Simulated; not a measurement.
What PBE and RPA@PBE cost for C7H12CuNO

C7H12CuNO has 22 atoms, and is taken here as neutral and with spin multiplicity 1. A run at the RPA@PBE/def2-SVP level (217 basis functions) took 13 s, on 4 threads of an Arm Neoverse V1, building on an earlier run. Every run below took under a minute.

Neighbour distances include: Cu–O 1.92 Å, Cu–N 1.91 Å, Cu–C 1.98 to 1.99 Å, C–O 1.28 Å. Single points, run with an electronic-structure code. Settings: no search from other starts. Hardware for each run: 4 threads of an Arm Neoverse V1.

Method     Basis                      Energy (hartree)  Correlation energy (hartree)  HOMO–LUMO gap (eV)  Dipole (D)  Wall time  Notes
PBE-D4     def2-SVP (217 functions)   −2043.25243       –                             3.40                –           4.9 s      started from an earlier run
r²SCAN-D4  def2-TZVP (396 functions)  −2044.44522       –                             3.70                1.90        23 s       started from an earlier run; also forces
HF         6-31G (132 functions)      −2039.87123       –                             11.32               –           2.2 s
B3LYP-D4   6-31G (132 functions)      −2044.21307       –                             4.89                –           4.5 s
PBE0-D4    def2-SVP (217 functions)   −2043.28257       –                             5.36                –           9.0 s      started from an earlier run
MP2        def2-SVP (217 functions)   −2041.45327       −1.67506                      –                   –           9.5 s      18 frozen orbitals; started from an earlier run
RPA@PBE    def2-SVP (217 functions)   −2042.20343       −2.53374                      –                   –           13 s       18 frozen orbitals; started from an earlier run

At the same numerical settings on the same kind of machine, B3LYP-D4/6-31G took about 2.1 times as long as HF/6-31G. No ratio to HF/6-31G is drawn for PBE0-D4/def2-SVP, MP2/def2-SVP or RPA@PBE/def2-SVP, since the runs differ in settings.

The RPA@PBE/def2-SVP run was launched with:
    dft run in.yaml --threads 4 --pin off --events-out ev --progress --plain --max-ram 6963MiB

Times are wall-clock times, each measured once on a shared host, where other jobs can slow it. The times of the program are those of a development build of December 2026. Results belong to these settings; their convergence is not shown here.
